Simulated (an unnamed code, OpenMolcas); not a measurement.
C2H5FNSi: results and run times by method

C2H5FNSi (SMILES C=C[Si](N)F) has 10 atoms, and is taken here as neutral and with spin multiplicity 2. A run at the CCSD(T)/def2-TZVPP level (236 basis functions) needed 20 min in the unnamed code, on 4 threads of an Arm Neoverse V2.

Neighbour distances include: Si–F 1.61 Å, Si–N 1.70 Å, Si–C 1.85 Å, C–C 1.33 Å. Single points, run with the unnamed code. Settings: unrestricted. Hardware for each run: 4 threads of an Arm Neoverse V2.

Method        Basis                       Energy (hartree)  Correlation energy (hartree)  Dipole (D)  Wall time  Notes
BLYP-D4       def2-TZVPP (236 functions)  −523.40381        –                             –           3.0 s
revPBE-D4     def2-TZVPP (236 functions)  −523.33556        –                             –           2.6 s
B97M-V        def2-TZVPP (236 functions)  −523.32940        –                             –           12 s
r²SCAN-D4     def2-TZVPP (236 functions)  −523.30816        –                             2.06        6.5 s      also forces
CAM-B3LYP-D4  def2-TZVPP (236 functions)  −523.37227        –                             –           5.0 s
HSE06-D4      def2-TZVPP (236 functions)  −523.05845        –                             –           4.7 s
PBE0-D4       def2-TZVPP (236 functions)  −523.07687        –                             –           4.3 s
PBE-QIDH      def2-TZVPP (236 functions)  −522.95285        –                             –           8.5 s      9 frozen orbitals
MP2           def2-QZVPP (448 functions)  −522.58965        −0.94218                      –           31 s       9 frozen orbitals
RPA@PBE       def2-TZVPP (236 functions)  −522.98586        −1.42045                      –           8.5 s      9 frozen orbitals
CCSD(T)       def2-TZVPP (236 functions)  −522.57265        −0.94582                      –           20 min     9 frozen orbitals

No ratio to BLYP-D4/def2-TZVPP is drawn for the higher levels, because of different settings or searches for a lower state.

Another geometry was used too. Neighbour distances include: Si–F 1.61 Å, Si–N 1.72 Å, Si–C 1.85 Å, C–C 1.33 Å. Single points, computed with the unnamed code. Settings: unrestricted.

Method   Basis                       Energy (hartree)  Correlation energy (hartree)  Dipole (D)  Wall time  Hardware                                            Notes
PBE-D4   def2-TZVPP (236 functions)  −523.03761        –                             1.99        4.5 s      2 threads, AMD EPYC 7R13 (Zen 3)                    also forces
MP2      def2-QZVPP (448 functions)  −522.58984        −0.94458                      –           14 s       1 × NVIDIA H100 + 2 threads, AMD EPYC 7R13 (Zen 3)  9 frozen orbitals
CCSD(T)  def2-TZVPP (236 functions)  −522.57142        −0.94692                      –           16 s       1 × NVIDIA H100 + 2 threads, AMD EPYC 7R13 (Zen 3)  9 frozen orbitals

No ratio to PBE-D4/def2-TZVPP is drawn for MP2/def2-QZVPP or CCSD(T)/def2-TZVPP, since the runs differ in hardware and settings.

Neighbour distances include: Si–F 1.61 Å, Si–N 1.70 Å, Si–C 1.85 Å, C–C 1.33 Å. Single points, run with OpenMolcas 26.06. Settings: 6-31G* (84 functions). Each one ran with 1 thread of an AMD EPYC 7R43 (Zen 3).

Method   Energy (hartree)  Dipole (D)  Notes
PBE      −522.87349        2.06        unrestricted; also forces
r²SCAN   −523.14981        2.07        unrestricted
HF       −521.47956        2.19        unrestricted; also forces
B3LYP    −523.31537        2.09        unrestricted; also forces
CCSD(T)  −522.18431        –           9 frozen orbitals; restricted open-shell

No ratio to PBE is drawn for r²SCAN, B3LYP or CCSD(T), because of different settings or possibly different loads on the hosts.

Neighbour distances at the start include: Si–F 1.63 Å, Si–N 1.72 Å, Si–C 1.86 Å, C–C 1.33 Å. Geometry optimisation, computed with the unnamed code. Settings: def2-TZVP (191 functions); unrestricted. PBE0-D4 took 37 s on one NVIDIA H100 GPU and 2 threads of an AMD EPYC 7R13 (Zen 3). Result: energy −523.07263 hartree, dipole 2.07 D.

The CCSD(T)/def2-TZVPP (CPU) run was launched with:
    dft run in.yaml --threads 4 --pin off --events-out ev --progress --plain --max-ram 10444MiB

Times are wall-clock times, each measured once on a shared host, where other jobs can slow it. Other jobs may have used the GPU too. The times of the unnamed code are those of a development build of December 2026. Unless noted, its times include a search for a lower state from other starts. The results hold for the settings shown, and need not be converged.
